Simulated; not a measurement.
# Timings for MgAlH2: PBE, B2PLYP and more

MgAlH2 has 4 atoms, and is taken here as neutral and with spin multiplicity 2. A run at the B2PLYP/def2-QZVPP level (193 basis functions) took 35 s, on 1 thread of an Arm Neoverse V2. Every run below took under five minutes.

Neighbour distances: Mg–Al 2.69 Å, Al–H 1.59 to 1.68 Å, Mg–H 1.89 Å. Single points, computed with an electronic-structure code.

| Method | Basis | Energy (hartree) | Correlation energy (hartree) | Wall time | Hardware | Notes |
| --- | --- | --- | --- | --- | --- | --- |
| BLYP | def2-QZVPP (193 functions) | −443.65211 | – | 38 s | 1 thread, Arm Neoverse V2 | unrestricted |
| PBE | def2-QZVPP (193 functions) | −443.37897 | – | 42 s | 1 thread, Arm Neoverse V2 | unrestricted |
| B97M-V | def2-QZVPP (193 functions) | −443.54860 | – | 2.2 min | 1 thread, Arm Neoverse V2 | unrestricted |
| r²SCAN | def2-QZVPP (193 functions) | −443.58703 | – | 2.4 min | 1 thread, Arm Neoverse V2 | unrestricted |
| HF | def2-QZVPP (193 functions) | −442.64155 | – | 31 s | 1 thread, Arm Neoverse V2 | unrestricted |
| B3LYP | def2-QZVPP (193 functions) | −443.69117 | – | 21 s | 1 thread, Arm Neoverse V2 | unrestricted |
| PBE0 | def2-QZVPP (193 functions) | −443.42031 | – | 20 s | 1 thread, Arm Neoverse V2 | unrestricted |
| ωB97M-V | def2-QZVPP (193 functions) | −443.59900 | – | 44 s | 1 thread, Arm Neoverse V2 | unrestricted |
| B2PLYP | def2-QZVPP (193 functions) | −443.40702 | – | 35 s | 1 thread, Arm Neoverse V2 | 10 frozen orbitals; unrestricted |
| CCSD(T) | 6-31G (30 functions) | −442.63456 | −0.07157 | 0.78 s | 1 thread, AMD EPYC 9R45 (Zen 5) | 10 frozen orbitals; restricted open-shell; also forces |
| CCSDT(Q) | 6-31G (30 functions) | −442.63561 | −0.07261 | 2.1 s | 1 thread, AMD EPYC 9R45 (Zen 5) | 10 frozen orbitals; restricted open-shell |
| CCSDTQ | 6-31G (30 functions) | −442.63565 | −0.07265 | 16 s | 1 thread, AMD EPYC 9R45 (Zen 5) | 10 frozen orbitals; restricted open-shell |
| full CI | 6-31G (30 functions) | −442.63565 | – | 18 s | 1 thread, AMD EPYC 9R45 (Zen 5) | 10 frozen orbitals; restricted open-shell |

No ratio to PBE/def2-QZVPP is drawn for the higher levels, because of different hardware or settings or searches for a lower state. ⟨S²⟩ of the unrestricted determinant reaches 1.25, against 0.75 for a pure spin state. CCSDTQ/6-31G lies 1.09 millihartree below CCSD(T)/6-31G. The T1 diagnostic reaches 0.061, so coupled cluster is less dependable here than usual.

The B2PLYP/def2-QZVPP run was launched with `dft run in.yaml --threads 1 --pin off --events-out ev --progress --plain --max-ram 2393MiB`.

Times are wall-clock times, each measured once on a shared host, where other jobs can slow it. The program was a development build of December 2026, and later builds may differ in speed. Unless noted, its times include a search for a lower state from other starts. The results hold for the settings shown, and need not be converged.
